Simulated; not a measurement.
# WTlO3 at 3 levels of theory: results, times and hardware

The system is a crystal of composition WTlO3. A run at the r²SCAN level (5 atoms, 10×10×10 k mesh) needed 14 s, on 1 thread of an Arm Neoverse V1.

Cell: 5 atoms, space group Pm-3m, edges of 4.077 Å, angles of 90°, 13.56 Å³ per atom. Single points with forces and stress, run with an electronic-structure code. Settings: no spin polarisation.

| Method | Basis | k mesh | Gap (eV) | Pressure (GPa) | Wall time | Hardware | Notes |
| --- | --- | --- | --- | --- | --- | --- | --- |
| PBE | PAW, 420 eV | 10×10×10 | none | −8.0 | 7.8 s | 1 thread, Arm Neoverse V1 | also fields on a grid |
| PBEsol | PAW, 420 eV | 7×7×7 | none | −14.6 | 0.81 s | 2 threads, AMD EPYC 9R14 (Zen 4) |  |
| r²SCAN | PAW, 500 eV | 10×10×10 | none | −13.1 | 14 s | 1 thread, Arm Neoverse V1 |  |

No ratio to PBE is drawn for r²SCAN, since the runs differ in settings.

The r²SCAN run was launched with `dft run input.yaml --threads 1 --pin off --max-ram 2560MiB --backend cpu --events-out ev --progress --plain --runs-dir out`.

Times are wall-clock times, each measured once on a shared host, where other jobs can slow it. The program was a development build of December 2026, and later builds may differ in speed. Results belong to these settings; their convergence is not shown here.
